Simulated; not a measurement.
# The cost of calculations on CH2INS

CH2INS (SMILES N=C(S)I) has 6 atoms, and is taken here as neutral and with spin multiplicity 1. A run at the CCSD(T)/def2-TZVPP level (182 basis functions) finished in 29 s, on 2 threads of an AMD EPYC 9B45 (Zen 5).

Neighbour distances include: C–I 2.12 Å, C–S 1.76 Å, C–N 1.25 Å, S–H 1.34 Å. Single points, run with an electronic-structure code. Settings: core potential. Each run used 2 threads of an AMD EPYC 9B45 (Zen 5).

| Method | Basis | Energy (hartree) | Correlation energy (hartree) | HOMO–LUMO gap (eV) | Dipole (D) | Wall time | Notes |
| --- | --- | --- | --- | --- | --- | --- | --- |
| LDA | def2-TZVPP (182 functions) | −787.41282 | – | 3.94 | – | 0.55 s |  |
| revPBE-D4 | def2-TZVPP (182 functions) | −789.95763 | – | 4.01 | – | 0.85 s |  |
| B97M-V | def2-TZVPP (182 functions) | −789.86546 | – | 4.53 | – | 3.3 s |  |
| r²SCAN-D4 | def2-TZVPP (182 functions) | −790.02985 | – | 4.40 | 1.87 | 1.9 s | also forces |
| HSE06-D4 | def2-TZVPP (182 functions) | −789.74678 | – | 5.29 | – | 1.4 s |  |
| PBE0-D4 | def2-TZVPP (182 functions) | −789.76051 | – | 6.06 | – | 1.2 s |  |
| r²SCAN0-D4 | def2-TZVPP (182 functions) | −789.98157 | – | 6.32 | – | 2.0 s |  |
| PBE-QIDH | def2-TZVPP (182 functions) | −789.49816 | – | – | – | 2.4 s | 11 frozen orbitals |
| MP2 | def2-QZVPP (326 functions) | −788.95535 | −1.24768 | – | – | 6.5 s | 11 frozen orbitals |
| RPA@PBE | def2-TZVPP (182 functions) | −789.11770 | −1.47707 | – | – | 2.1 s | 11 frozen orbitals |
| CCSD(T) | def2-TZVPP (182 functions) | −788.75684 | −1.06602 | – | – | 29 s | 11 frozen orbitals |

On like hardware and at like settings, PBE-QIDH/def2-TZVPP took about 0.73 times as long as B97M-V/def2-TZVPP, RPA@PBE/def2-TZVPP about 0.63 times and CCSD(T)/def2-TZVPP about 8.6 times. A ratio under one can come from fewer iterations or a quieter host. No ratio to B97M-V/def2-TZVPP is drawn for MP2/def2-QZVPP, since the runs differ in settings.

The CCSD(T)/def2-TZVPP run was launched with `dft run in.yaml --threads 2 --pin off --events-out ev --progress --plain --max-ram 4352MiB`.

Times are wall-clock times, each measured once on a shared host, where other jobs can slow it. The program was a development build of December 2026, and later builds may differ in speed. Unless noted, its times include a search for a lower state from other starts. Results belong to these settings; their convergence is not shown here.
